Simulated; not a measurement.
CH6BNSSi at 8 levels of theory: results, times and hardware

CH6BNSSi has 11 atoms, and is taken here as neutral and with spin multiplicity 1. A run at the CCSD(T)/def2-TZVPP level (261 basis functions) took 96 s, on 4 threads of an Intel Xeon Platinum 8259CL (Cascade Lake). Every run below took under five minutes.

Neighbour distances include: Si–S 2.16 Å, C–S 1.93 Å, B–S 2.06 Å, Si–N 1.69 Å. Single points, run with an electronic-structure code. Each run used 4 threads of an Intel Xeon Platinum 8259CL (Cascade Lake).

Method     Basis                       Energy (hartree)  Correlation energy (hartree)  HOMO–LUMO gap (eV)  Dipole (D)  Wall time  Notes
PBE-D4     def2-TZVPP (261 functions)  −808.62812        –                             5.03                3.32        3.7 s      also forces
r²SCAN-D4  def2-TZVPP (261 functions)  −808.98241        –                             5.55                3.37        6.0 s      also forces
B3LYP-D4   def2-TZVPP (261 functions)  −809.16140        –                             6.77                3.38        7.0 s      also forces
PBE0-D4    def2-TZVPP (261 functions)  −808.70383        –                             7.24                –           6.0 s
ωB97X-V    def2-TZVPP (261 functions)  −808.96185        –                             11.72               –           9.0 s
B2PLYP     def2-TZVPP (261 functions)  −808.74610        –                             –                   –           9.0 s      13 frozen orbitals
MP2        def2-QZVPP (491 functions)  −807.91868        −0.84460                      –                   –           31 s       13 frozen orbitals
CCSD(T)    def2-TZVPP (261 functions)  −807.91844        −0.87024                      –                   –           96 s       13 frozen orbitals

At the same numerical settings on the same kind of machine, r²SCAN-D4/def2-TZVPP took about 1.6 times as long as PBE-D4/def2-TZVPP, and B3LYP-D4/def2-TZVPP about 1.9 times. No ratio to PBE-D4/def2-TZVPP is drawn for the other higher levels, since the runs differ in settings.

The CCSD(T)/def2-TZVPP run was launched with:
    dft run in.yaml --threads 4 --pin off --events-out ev --progress --plain --max-ram 10444MiB

Each time is the wall time of a single run on a shared host, where other jobs can slow it. The program was a development build of December 2026, and later builds may differ in speed. Unless noted, its times include a search for a lower state from other starts. Results belong to these settings; their convergence is not shown here.
